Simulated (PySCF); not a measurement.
# The cost of calculations on C5H7F

C5H7F (SMILES C=CCC(=C)F) has 13 atoms, and is taken here as neutral and with spin multiplicity 1. An NMR calculation at the B3LYP/pcSseg-1 level (137 basis functions) took 9.9 s in PySCF, on 1 thread of an Arm Neoverse V1. Every run below took under a minute.

Neighbour distances: C–F 1.34 Å, C–C 1.33 to 1.50 Å, C–H 1.09 to 1.11 Å. NMR calculations, run with PySCF 2.14.0 (with in-house routines). Settings: pcSseg-1 (137 functions); density fitting. Each one ran with 1 thread of an Arm Neoverse V1.

| Method | Mean C shielding (ppm) | Mean H shielding (ppm) | HOMO–LUMO gap (eV) | Wall time |
| --- | --- | --- | --- | --- |
| BLYP | 60.2 | 26.94 | 5.08 | 16 s |
| PBE | 65.4 | 26.70 | 5.08 | 16 s |
| B3LYP | 63.1 | 26.92 | 6.91 | 9.9 s |
| BHandHLYP | 67.5 | 26.93 | 9.60 | 9.3 s |
| PBE0 | 68.7 | 26.72 | 7.35 | 9.8 s |

With matching settings and hardware, PBE0 took about 0.60 times as long as PBE. A ratio under one can come from fewer iterations or a quieter host.

Times are wall-clock times, each measured once on a host shared with other jobs, which makes it rough. Results belong to these settings; their convergence is not shown here.
